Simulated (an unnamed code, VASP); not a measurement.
# HfH: results and run times by method

The system is a crystal of composition HfH. A relaxation of cell and atoms at the r²SCAN level (6 atoms, 6×6×10 k mesh) needed 10 min in VASP, with 1 MPI rank on an AMD EPYC (Zen 5).

Starting cell: 6 atoms, space group P6/mmm, edges of 5.184, 5.184 and 3.046 Å, angles of 90°, 90° and 120°, 11.81 Å³ per atom. Relaxation of cell and atoms, computed with VASP 6.6.1. Settings: plane waves to 550 eV with PAW (H, Hf_pv); a 6×6×10 k mesh; no spin polarisation. r²SCAN took 10 min with 1 MPI rank on an AMD EPYC (Zen 5). Result: relaxed volume 11.73 Å³/atom, no gap.

The time of r²SCAN includes a first relaxation with PBE, which took 1.9 min.

Starting cell: 4 atoms, space group P6/mmm, edges of 4.003, 4.003 and 4.409 Å, angles of 90°, 90° and 120°, 15.29 Å³ per atom. Relaxation of cell and atoms, run with the unnamed code. Settings: plane waves to 420 eV with PAW; a 6×6×4 k mesh; no spin polarisation; PBE. Result: relaxed volume 21.54 Å³/atom, no gap.

Each step of the r²SCAN run was launched with `mpirun -np 1 vasp_std > vasp.out`.

Times are wall-clock times, each measured once on a host shared with other jobs, which makes it rough. The unnamed code was a development build of December 2026. Results belong to these settings; their convergence is not shown here.
